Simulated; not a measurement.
# How long does CCSD(T) take for C10H7F3O2?

C10H7F3O2 (SMILES O=C(C=C(O)c1ccccc1)C(F)(F)F) has 22 atoms, and is taken here as neutral and with spin multiplicity 1. A run at the CCSD(T)/def2-TZVPP level (563 basis functions) needed 82 s, on one NVIDIA H100 GPU and 11 threads of an AMD EPYC 7R13 (Zen 3). Every run below took under five minutes.

Neighbour distances include: C–F 1.32 to 1.34 Å, C–O 1.21 to 1.34 Å, C–C 1.35 to 1.55 Å, O–H 0.96 Å. Single points, run with an electronic-structure code. Each run used one NVIDIA H100 GPU and 11 threads of an AMD EPYC 7R13 (Zen 3).

| Method | Basis | Energy (hartree) | Correlation energy (hartree) | HOMO–LUMO gap (eV) | Dipole (D) | Wall time | Notes |
| --- | --- | --- | --- | --- | --- | --- | --- |
| LDA | def2-TZVPP (563 functions) | −829.13097 | – | 2.83 | – | 2.1 s |  |
| BLYP-D4 | def2-TZVPP (563 functions) | −835.44510 | – | 2.97 | – | 2.3 s |  |
| B97M-V | def2-TZVPP (563 functions) | −835.46303 | – | 3.57 | – | 3.2 s |  |
| r²SCAN-D4 | def2-TZVPP (563 functions) | −835.18522 | – | 3.33 | 7.38 | 2.8 s | also forces |
| BHLYP-D4 | def2-TZVPP (563 functions) | −835.19137 | – | 6.88 | – | 2.2 s |  |
| HSE06-D4 | def2-TZVPP (563 functions) | −834.66690 | – | 4.27 | – | 2.4 s |  |
| PBE0-D4 | def2-TZVPP (563 functions) | −834.70741 | – | 5.02 | – | 2.2 s |  |
| PBE-QIDH | def2-TZVPP (563 functions) | −834.55974 | – | – | – | 3.9 s | 15 frozen orbitals |
| MP2 | def2-QZVPP (1065 functions) | −834.12654 | −2.96926 | – | – | 7.5 s | 15 frozen orbitals |
| RPA@PBE | def2-TZVPP (563 functions) | −835.18565 | −4.22685 | – | – | 3.9 s | 15 frozen orbitals |
| CCSD(T) | def2-TZVPP (563 functions) | −834.03395 | −2.91150 | – | – | 82 s | 15 frozen orbitals |

No ratio to LDA/def2-TZVPP is drawn for the higher levels, because of different settings or a GPU on a shared host.

The CCSD(T)/def2-TZVPP run was launched with `dft run in.yaml --threads 11 --pin off --events-out ev --progress --plain --max-ram 120832MiB --backend cuda --devices 0, --max-vram 75GiB`.

Each time is the wall time of a single run on a host shared with other jobs, which makes it rough. The times of the program are those of a development build of December 2026. Unless noted, its times include a search for a lower state from other starts. The results hold for the settings shown, and need not be converged.
